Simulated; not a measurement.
# How long does HSE06 take for TlAlS2?

The system is a crystal of composition TlAlS2. A run at the HSE06 level (4 atoms, 6×6×6 k mesh) took 5.2 min, on 4 threads of an Intel Xeon at 2.5 GHz (Skylake/Cascade Lake). Every run below took under ten minutes.

Cell: 4 atoms, space group R-3m, edges of 7.781 Å, angles of 26.6°, 20.88 Å³ per atom. Single points with forces and stress, computed with an electronic-structure code. Settings: no spin polarisation.

| Method | Basis | k mesh | Gap (eV) | Pressure (GPa) | Largest force (eV/Å) | Wall time | Hardware | Notes |
| --- | --- | --- | --- | --- | --- | --- | --- | --- |
| PBE | PAW, 420 eV | 6×6×6 | none | 1.3 | 0.055 | 0.90 s | 4 threads, Arm Neoverse V1 |  |
| r²SCAN | PAW, 500 eV | 8×8×8 | 0.13 | 0.0 | 0.000 | 10 s | 4 threads, Intel Xeon at 2.5 GHz (Skylake/Cascade Lake) | also bands on a path and fields on a grid |
| HSE06 | PAW, 420 eV | 6×6×6 | 0.36 | −0.2 | 0.060 | 5.2 min | 4 threads, Intel Xeon at 2.5 GHz (Skylake/Cascade Lake) | also bands on a path |

No ratio to PBE is drawn for r²SCAN or HSE06, since the runs differ in hardware and settings. HSE06 gives a gap of 0.36 eV where PBE gives none.

The HSE06 run was launched with `dft run input.yaml --threads 4 --pin off --max-ram 4608MiB --backend cpu --events-out ev --progress --plain --runs-dir out`.

Each time is the wall time of a single run on a host shared with other jobs, which makes it rough. The times of the program are those of a development build of December 2026. Gaps are read on the k mesh, which can miss the band edges. Results belong to these settings; their convergence is not shown here.
